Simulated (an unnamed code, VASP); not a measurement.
# What PBEsol and HSE06 cost for CsPbCl3

The system is an interface cell of composition CsPbCl3. A run at the HSE06 level (5 atoms, 4×4×2 k mesh) finished in the unnamed code, on one NVIDIA GB300 GPU and 8 threads of an Arm Neoverse V2.

Cell: 5 atoms, edges of 5.882, 5.882 and 5.563 Å, angles of 90°. Single points with forces, populations and analysis of states, run with the unnamed code. Settings: a 4×4×2 k mesh; no spin polarisation. Each run used one NVIDIA GB300 GPU and 8 threads of an Arm Neoverse V2.
- r²SCAN (plane waves to 500 eV with PAW): gap 2.47 eV
- HSE06 (plane waves to 420 eV with PAW): gap 2.85 eV

The cell is the same as above. Single points with forces and stress, computed with VASP 6.6.1. Settings: no spin polarisation.
- PBEsol (plane waves to 400 eV with PAW (Cl, Cs_sv, Pb_d); 5×5×4 mesh; also fields on a grid): 34 s with 1 MPI rank on an Intel Xeon; gap 2.58 eV
- r²SCAN (plane waves to 440 eV with PAW (Cl, Cs_sv, Pb_d); 4×4×2 mesh): 1.8 min with 1 MPI rank on an AMD EPYC (Zen 5); gap 2.48 eV
- HSE06 (plane waves to 400 eV with PAW (Cl, Cs_sv, Pb_d); 4×4×2 mesh): 37 min with 1 MPI rank on an AMD EPYC (Zen 5); gap 2.85 eV

No ratio to PBEsol is drawn for r²SCAN or HSE06, since the runs differ in hardware and settings. The times of r²SCAN and HSE06 include a first step with PBE, which took 23 s and 30 s.

The HSE06 (unnamed code) run was launched with `dft run in.yaml --threads 8 --pin off --max-ram 118750MiB --runs-dir r --events-out ev --progress --plain --backend cuda --devices 0,`.

Times are wall-clock times, each measured once on a host shared with other jobs, which makes it rough. Gaps lie between the cell's highest filled and lowest empty level on the k mesh. Results belong to these settings; their convergence is not shown here.
